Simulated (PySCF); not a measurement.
# The cost of calculations on C6H9N3

C6H9N3 (SMILES CCCc1ncncn1) has 18 atoms, and is taken here as neutral and with spin multiplicity 1. An NMR calculation at the PBE0/pcSseg-1 level (198 basis functions) took 34 s in PySCF, on 1 thread of an Arm Neoverse V2.

Neighbour distances: C–N 1.32 to 1.33 Å, C–C 1.49 to 1.54 Å, C–H 1.08 to 1.09 Å. NMR calculations, run with PySCF 2.14.0 (with in-house routines). Settings: pcSseg-1 (198 functions); density fitting. Hardware for each run: 1 thread of an Arm Neoverse V2.

| Method | Mean C shielding (ppm) | Mean H shielding (ppm) | HOMO–LUMO gap (eV) | Wall time | Notes |
| --- | --- | --- | --- | --- | --- |
| BLYP | 72.4 | 28.29 | 3.83 | 42 s |  |
| PBE0 | 82.1 | 28.21 | 6.40 | 34 s | also field gradients |

No cost ratio is given, since the runs differ in settings.

Each time is the wall time of a single run on a shared host, where other jobs can slow it. Results belong to these settings; their convergence is not shown here.
